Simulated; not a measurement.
CH4ClLiSi at 2 levels of theory: results, times and hardware

CH4ClLiSi has 8 atoms, and is taken here as neutral and with spin multiplicity 3, which need not be its ground state. A run at the PBE0/def2-TZVPD level (179 basis functions) finished in 16 s, on 1 thread of an Intel Xeon 6975P-C (Granite Rapids).

Neighbour distances include: Si–Cl 2.27 Å, Si–C 1.78 Å, Li–Cl 2.27 Å, Li–Si 2.67 Å. Single point, computed with an electronic-structure code. Settings: def2-TZVPD (179 functions); unrestricted. PBE0 took 16 s on 1 thread of an Intel Xeon 6975P-C (Granite Rapids). Result: energy −797.33597 hartree.

Another geometry was used too. Neighbour distances include: Si–Cl 2.15 Å, Si–C 1.84 Å, Li–Cl 2.28 Å, Li–Si 2.78 Å. Single point, computed with an electronic-structure code. Settings: def2-SVP (79 functions); unrestricted; no search from other starts. r²SCAN-D4 took 2.6 s on 1 thread of an Intel Xeon 6975P-C (Granite Rapids). Result: energy −797.27940 hartree.

The PBE0/def2-TZVPD run was launched with:
    dft run input.yaml --threads 1 --pin off --max-ram 2610MiB --events-out events.jsonl --progress --plain --runs-dir runs

Times are wall-clock times, each measured once on a shared host, where other jobs can slow it. The program was a development build of December 2026, and later builds may differ in speed. Unless noted, its times include a search for a lower state from other starts. Results belong to these settings; their convergence is not shown here.
